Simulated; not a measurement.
BH4O2Cl: results and run times by method

BH4O2Cl has 8 atoms, and is taken here as neutral and with spin multiplicity 1. A geometry optimisation at the PBE0/6-31G* level (72 basis functions) needed 27 s, on 1 thread of an Arm Neoverse V1.

Neighbour distances at the start: B–Cl 1.84 Å, B–O 1.35 Å, O–H 0.96 Å, H–H 0.71 Å. No bond of normal length joins BH2O2Cl and H2, which come within 2.40 Å. Geometry optimisation, computed with an electronic-structure code. Settings: 6-31G* (72 functions). PBE0 took 27 s on 1 thread of an Arm Neoverse V1. Result: energy −637.64591 hartree, dipole 0.85 D.

Neighbour distances at the start: B–Cl 1.83 Å, B–O 1.37 Å, O–H 0.98 Å, H–H 0.71 Å. No bond of normal length joins BH2O2Cl and H2, which come within 2.40 Å. Geometry optimisation, run with an electronic-structure code. Settings: 6-31G* (72 functions). PBE took 43 s on 1 thread of an Arm Neoverse V2. Result: energy −637.59103 hartree, dipole 4.35 D.

The PBE0 run was launched with:
    dft run input.yaml --threads 1 --pin off --max-ram 2048MiB --backend cpu --events-out ev --progress --plain --runs-dir out

Times are wall-clock times, each measured once on a host shared with other jobs, which makes it rough. The times of the program are those of a development build of December 2026. Unless noted, its times include a search for a lower state from other starts. The results hold for the settings shown, and need not be converged.
